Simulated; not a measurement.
# What RPBE and HSE06 cost for CH2FNOSi

CH2FNOSi (SMILES O=C1N[SiH]1F) has 7 atoms, and is taken here as neutral and with spin multiplicity 3, which need not be its ground state. A run at the HSE06-D3(BJ)-ATM/def2-SVP level (84 basis functions) finished in 4.5 s, on 2 threads of an Arm Neoverse V2. Every run below took under ten seconds.

Neighbour distances include: Si–F 1.59 Å, Si–N 1.71 Å, Si–C 1.85 Å, C–O 1.19 Å. Single point, computed with an electronic-structure code. Settings: def2-SVP (84 functions); unrestricted. HSE06-D3(BJ)-ATM took 4.5 s on 2 threads of an Arm Neoverse V2. Result: energy −557.78053 hartree.

Another geometry was used too. Neighbour distances include: Si–F 1.98 Å, Si–N 2.14 Å, Si–C 2.31 Å, C–O 1.49 Å. No bond of normal length joins CHFNOSi and H, which come within 1.85 Å. The geometry need not be a minimum. Single point with forces, run with an electronic-structure code. Settings: x2c-TZVPPall (194 functions); unrestricted. RPBE took 9.5 s on 2 threads of an Arm Neoverse V2. Result: energy −559.22637 hartree, dipole 3.07 D.

The HSE06-D3(BJ)-ATM/def2-SVP run was launched with `dft run in.yaml --threads 2 --pin off --events-out ev --progress --plain --max-ram 4352MiB`.

Times are wall-clock times, each measured once on a host shared with other jobs, which makes it rough. The times of the program are those of a development build of December 2026. Unless noted, its times include a search for a lower state from other starts. The results hold for the settings shown, and need not be converged.
